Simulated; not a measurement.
# How long does HSE06 take for Mo24AgS48?

The system is a supercell of composition Mo24AgS48. A run at the HSE06 level (73 atoms, 1×1×1 shifted k mesh) needed 87 s, on one NVIDIA H100 GPU and 4 threads of an AMD EPYC 7R13 (Zen 3), building on an earlier run. Every run below took under five minutes.

Cell: 73 atoms, edges of 10.816, 10.816 and 12.083 Å, angles of 90°, 90° and 120°, 16.77 Å³ per atom. Single points with forces, computed with an electronic-structure code. Settings: spin-polarised; total moment held. Hardware for each run: one NVIDIA H100 GPU and 4 threads of an AMD EPYC 7R13 (Zen 3).

| Method | Basis | k mesh | Gap (eV) | Largest force (eV/Å) | Net moment (μB) | Wall time | Notes |
| --- | --- | --- | --- | --- | --- | --- | --- |
| PBE | PAW (an earlier set), 420 eV | 2×2×2 shifted | none | 0.195 | 1.00 | 29 s | started from an earlier run; also populations, field gradients and analysis of states |
| r²SCAN | PAW (an earlier set), 500 eV | 1×1×1 shifted | 0.10 | 0.233 | 1.00 | 21 s |  |
| HSE06 | PAW (an earlier set), 420 eV | 1×1×1 shifted | – | 0.566 | – | 87 s | started from an earlier run; also populations, field gradients and analysis of states |

No ratio to PBE is drawn for r²SCAN or HSE06, since the runs differ in settings. At one k point in this cell, the results of HSE06 may be off.

Times are wall-clock times, each measured once on a shared host, where other jobs can slow it. Other jobs may have used the GPU too. The program was a development build of December 2026, and later builds may differ in speed. With spin, its times can include a search for a lower state. Gaps lie between the cell's highest filled and lowest empty level on the k mesh. The results hold for the settings shown, and need not be converged.
